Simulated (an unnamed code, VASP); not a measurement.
# Li2ICl at 8 levels of theory: results, times and hardware

The system is a crystal of composition Li2ICl. A run at the G₀W₀@PBE level (4 atoms, 4×4×2 k mesh) finished in 7.3 min in the unnamed code, on 2 threads of an Arm Neoverse V2.

Cell: 4 atoms, space group P4/mmm, edges of 4.019, 4.019 and 5.575 Å, angles of 90°, 22.52 Å³ per atom. Single points, run with the unnamed code. Settings: no spin polarisation.

| Method | Basis | k mesh | Gap (eV) | Pressure (GPa) | Correlation energy (eV/atom) | Wall time | Hardware | Notes |
| --- | --- | --- | --- | --- | --- | --- | --- | --- |
| PBE | PAW, 420 eV | 6×6×6 | 4.64 | 0.2 | – | 5.7 s | 2 threads, Arm Neoverse N1 | also forces, stress and bands on a path |
| r²SCAN | PAW, 500 eV | 4×4×4 | 5.29 | 0.1 | – | 3.3 s | 4 threads, Arm Neoverse N1 | also forces and stress |
| HSE06 | PAW, 420 eV | 4×4×2 | 5.64 | −0.1 | – | 17 s | 4 threads, Arm Neoverse N1 | also forces and stress |
| PBE0 | PAW, 420 eV | 4×4×4 | 6.33 | −0.2 | – | 68 s | 2 threads, Arm Neoverse V1 | also forces, stress and bands on a path |
| RPA@PBE | norm-conserving potentials, 1034 eV | 4×4×2 | – | – | −6.414 | 3.8 min | 1 × NVIDIA H100 + 2 threads, AMD EPYC 7R13 (Zen 3) | response to 209 eV, extrapolated |
| G₀W₀@HSE06 | PAW, 420 eV | 4×4×2 | 7.05 | – | – | 4.6 min | 2 threads, Arm Neoverse V2 | 338 empty bands; screening to 140 eV; contour deformation |
| G₀W₀@LDA | PAW, 420 eV | 4×4×2 | 6.41 | – | – | 90 s | 2 threads, Arm Neoverse V2 | 338 empty bands; screening to 140 eV; contour deformation |
| G₀W₀@PBE | PAW, 420 eV | 4×4×2 | 6.66 | – | – | 7.3 min | 2 threads, Arm Neoverse V2 | 622 empty bands; screening to 210 eV; contour deformation |

No ratio to PBE is drawn for the higher levels, since the runs differ in hardware and settings. The 7.05 eV of G₀W₀@HSE06 is a quasiparticle gap; its starting point has 5.64 eV.

The cell is the same as above. Single points, computed with VASP 6.6.1. Settings: a 4×4×2 k mesh; no spin polarisation. Each one ran with 1 MPI rank on an Intel Xeon.

| Method | Basis | Gap (eV) | Pressure (GPa) | Notes |
| --- | --- | --- | --- | --- |
| PBE | PAW (Cl, I, Li_sv), 750 eV | 4.62 | 0.3 | also forces and stress |
| r²SCAN | PAW (Cl, I, Li_sv), 830 eV | 5.25 | −0.2 | also forces and stress |
| PBE0 | PAW (Cl, I, Li_sv), 650 eV | 6.36 | −0.3 | also forces and stress |
| G₀W₀@PBE | PAW (Cl_GW, I_GW, Li_GW), 500 eV | 6.52 | – | 127 bands; screening to 150 eV; PRECFOCK = Fast |

The 6.52 eV of G₀W₀@PBE is a quasiparticle gap; its starting point has 4.63 eV.

Starting cell: 4 atoms, space group P4/mmm, edges of 4.033, 4.033 and 5.593 Å, angles of 90°, 22.74 Å³ per atom. Relaxation of cell and atoms, run with VASP 6.6.1. Settings: plane waves to 830 eV with PAW (Cl, I, Li_sv); a 6×6×4 k mesh; no spin polarisation. r²SCAN result: relaxed volume 22.30 Å³/atom, gap 5.24 eV.

The G₀W₀@PBE (unnamed code) run was launched with `dft run input.yaml --threads 2 --pin off --max-ram 3686MiB --backend cpu --events-out ev --progress --plain --runs-dir out`.

Each time is the wall time of a single run on a shared host, where other jobs can slow it. Other jobs may have used the GPU too. The unnamed code was a development build of December 2026, and later builds may differ in speed. Gaps are read on the k mesh, which can miss the band edges. The results hold for the settings shown, and need not be converged.
